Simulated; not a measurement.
# How long does r²SCAN take for Ca3Ru2N4?

The system is a crystal of composition Ca3Ru2N4. A run at the r²SCAN level (18 atoms, 5×5×6 k mesh) finished in 5.6 min, on 2 threads of an Arm Neoverse V2. Every run below took under ten minutes.

Cell: 18 atoms, space group C2/c, edges of 6.975, 6.975 and 5.363 Å, angles of 90.6°, 90.6° and 76.2°, 14.07 Å³ per atom. Single points with forces, stress, populations and field gradients, computed with an electronic-structure code. Settings: a 5×5×6 k mesh; spin-polarised. Hardware for each run: 2 threads of an Arm Neoverse V2.

| Method | Basis | Gap (eV) | Pressure (GPa) | Largest force (eV/Å) | Wall time |
| --- | --- | --- | --- | --- | --- |
| PBE | PAW, 420 eV | none | −1.4 | 0.166 | 2.6 min |
| r²SCAN | PAW, 500 eV | none | −3.8 | 0.249 | 5.6 min |

No ratio is drawn from the two times, since the runs differ in settings.

The r²SCAN run was launched with `dft run input.yaml --threads 2 --pin off --max-ram 5120MiB --backend cpu --events-out ev --progress --plain --runs-dir out`.

Each time is the wall time of a single run on a shared host, where other jobs can slow it. The times of the program are those of a development build of December 2026. With spin, its times can include a search for a lower state. Some runs may not have reached the lowest state. The results hold for the settings shown, and need not be converged.
